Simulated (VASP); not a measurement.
# ThRu at 2 levels of theory: results, times and hardware

The system is a crystal of composition ThRu. A run at the r²SCAN level (4 atoms, 9×9×8 k mesh) needed 59 min in VASP, with 1 MPI rank on an AMD EPYC (Zen 5).

Cell: 4 atoms, space group Cmcm, edges of 6.019, 6.019 and 3.887 Å, angles of 90°, 90° and 143.1°, 21.12 Å³ per atom. Single point with forces, stress and fields on a grid, computed with VASP 6.6.1. Settings: plane waves to 500 eV with PAW (Ru_pv, Th); an 8×8×8 k mesh; no spin polarisation. LDA took 5.7 min with 1 MPI rank on an Intel Xeon. Result: no gap, pressure 0.5 GPa, largest force 0.009 eV/Å.

Another cell: 4 atoms, space group Cmcm, edges of 6.163, 6.163 and 3.957 Å, angles of 90°, 90° and 143.5°, 22.34 Å³ per atom. Single point with forces, stress and fields on a grid, run with VASP 6.6.1. Settings: plane waves to 800 eV with PAW (Ru_pv, Th); a 9×9×8 k mesh; no spin polarisation. r²SCAN took 59 min with 1 MPI rank on an AMD EPYC (Zen 5). Result: no gap, pressure 0.3 GPa, largest force 0.028 eV/Å.

The time of r²SCAN includes a first step with PBE, which took 13 min.

Each step of the r²SCAN run was launched with `mpirun -np 1 vasp_std > vasp.out`.

Each time is the wall time of a single run on a shared host, where other jobs can slow it. Results belong to these settings; their convergence is not shown here.
